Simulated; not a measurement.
# Cd3Zn13Se16: results and run times by method

The system is a periodic cell of composition Cd3Zn13Se16. A run at the HSE06 level (96 atoms, 1×1×1 shifted k mesh) needed 3.4 min, on one NVIDIA GB300 GPU and 8 threads of an Arm Neoverse V2. Every run below took under five minutes.

Cell: 96 atoms, space group P1, edges of 12.103, 13.976 and 13.254 Å, angles of 90°, 23.36 Å³ per atom. Single point with forces, populations and analysis of states, computed with an electronic-structure code. Settings: plane waves to 420 eV with PAW; a 1×1×1 shifted k mesh; no spin polarisation; symmetry off. HSE06 took 3.4 min on one NVIDIA GB300 GPU and 8 threads of an Arm Neoverse V2. Result: gap 3.29 eV, largest force 0.056 eV/Å.

Starting cell: 96 atoms, space group P1, edges of 12.115, 13.990 and 13.250 Å, angles of 90°, 23.39 Å³ per atom. Relaxation of the atoms and part of the cell, computed with an electronic-structure code. Further output: populations. Settings: plane waves to 420 eV with PAW; a 1×1×1 shifted k mesh; no spin polarisation; symmetry off. PBEsol took 24 s on one NVIDIA GB300 GPU and 8 threads of an Arm Neoverse V2. Result: relaxed volume 23.36 Å³/atom, gap 2.16 eV.

The HSE06 run was launched with `dft run in.yaml --threads 8 --pin off --max-ram 118750MiB --runs-dir r --events-out ev --progress --plain --backend cuda --devices 0,`.

Each time is the wall time of a single run on a host shared with other jobs, which makes it rough. Other jobs may have used the GPU too. The program was a development build of December 2026, and later builds may differ in speed. Gaps are read on the k mesh, which can miss the band edges. Results belong to these settings; their convergence is not shown here.
